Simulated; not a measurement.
Si2ClF2 at 3 levels of theory: results, times and hardware

Si2ClF2 has 5 atoms, and is taken here with a charge of +1 and with spin multiplicity 1. A run at the CCSD(T)/def2-SVP level (82 basis functions) finished in 11 s, on 1 thread of an AMD EPYC (Zen 3). Every run below took under a minute.

Neighbour distances: Si–Cl 2.01 Å, Si–Si 2.75 Å, Si–F 1.59 Å. Single points, run with an electronic-structure code. Each one ran with 1 thread of an AMD EPYC (Zen 3).

Method   Basis                       Energy (hartree)  Correlation energy (hartree)  Wall time  Notes
MP2      def2-TZVPP (188 functions)  −1237.07247       −0.86277                      15 s       17 frozen orbitals
CCSD(T)  def2-SVP (82 functions)     −1236.26806       −0.69953                      11 s       17 frozen orbitals

No cost ratio is given, since the runs differ in settings.

Another geometry was used too. Neighbour distances: Si–Cl 1.96 Å, Si–Si 2.33 Å, Si–F 1.60 Å. Single point, computed with an electronic-structure code. Settings: def2-SVP (82 functions); no search from other starts. r²SCAN-D4 took 4.8 s on 1 thread of an AMD EPYC (Zen 3). Result: energy −1238.00135 hartree, HOMO–LUMO gap 2.71 eV.

The CCSD(T)/def2-SVP run was launched with:
    dft run input.yaml --threads 1 --pin off --max-ram 2610MiB --events-out events.jsonl --progress --plain --runs-dir runs

Each time is the wall time of a single run on a shared host, where other jobs can slow it. The program was a development build of December 2026, and later builds may differ in speed. Unless noted, its times include a search for a lower state from other starts. The results hold for the settings shown, and need not be converged.
